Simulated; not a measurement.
# CrB2: results and run times by method

The system is a crystal of composition CrB2. A run at the r²SCAN level (6 atoms, 14×14×14 k mesh) needed 3.1 min, on 1 thread of an AMD EPYC 7R43 (Zen 3).

Starting cell: 6 atoms, space group I4_1/amd, edges of 5.560 Å, angles of 148.8°, 148.8° and 44.7°, 7.65 Å³ per atom. Relaxation of cell and atoms, run with an electronic-structure code. Further output: populations. Settings: plane waves to 420 eV with PAW; a 14×14×14 k mesh; spin-polarised. PBE took 3.2 min on 1 thread of an AMD EPYC 7R43 (Zen 3). Result: relaxed volume 7.65 Å³/atom, no gap, net moment 2.63 μB.

Another cell: 6 atoms, space group I4_1/amd, edges of 5.559 Å, angles of 148.8°, 148.8° and 44.7°, 7.65 Å³ per atom. Single point with forces, stress and populations, computed with an electronic-structure code. Settings: plane waves to 500 eV with PAW; a 14×14×14 k mesh; spin-polarised. r²SCAN took 3.1 min on 1 thread of an AMD EPYC 7R43 (Zen 3). Result: no gap, pressure 3.7 GPa, largest force 0.159 eV/Å, net moment 3.87 μB.

The r²SCAN run was launched with `dft run input.yaml --threads 1 --pin off --max-ram 2560MiB --backend cpu --events-out ev --progress --plain --runs-dir out`.

Times are wall-clock times, each measured once on a host shared with other jobs, which makes it rough. The times of the program are those of a development build of December 2026. With spin, its times can include a search for a lower state. Some runs may not have reached the lowest state. The results hold for the settings shown, and need not be converged.
